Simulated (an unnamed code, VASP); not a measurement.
# Na5Li3S4: results and run times by method

The system is a periodic cell of composition Na5Li3S4. A run at the r²SCAN level (96 atoms, 1×1×1 shifted k mesh) took 11 s in the unnamed code, on one NVIDIA H100 GPU and 4 threads of an AMD EPYC 7R13 (Zen 3).

Cell: 96 atoms, space group P1, edges of 12.502 Å, angles of 90°, 20.35 Å³ per atom. Single point with forces, populations and analysis of states, computed with the unnamed code. Settings: plane waves to 500 eV with PAW; a 1×1×1 shifted k mesh; no spin polarisation; symmetry off. r²SCAN took 11 s on one NVIDIA H100 GPU and 4 threads of an AMD EPYC 7R13 (Zen 3). Result: gap 3.89 eV, largest force 0.071 eV/Å.

The cell is the same as above. Single point with forces and stress, computed with VASP 6.6.1. Settings: plane waves to 880 eV with PAW (Li_sv, Na_pv, S); a 1×1×1 shifted k mesh; no spin polarisation; symmetry off. PBEsol result: gap 3.23 eV, pressure 0.1 GPa, largest force 0.034 eV/Å.

A busy host probably lengthened the run of PBEsol.

The r²SCAN run was launched with `dft run in.yaml --threads 4 --pin off --max-ram 42750MiB --runs-dir r --events-out ev --progress --plain --backend cuda --devices 0, --max-vram 37GiB`.

Times are wall-clock times, each measured once on a host shared with other jobs, which makes it rough. Other jobs may have used the GPU too. The unnamed code was a development build of December 2026, and later builds may differ in speed. Gaps are read on the k mesh, which can miss the band edges. The results hold for the settings shown, and need not be converged.
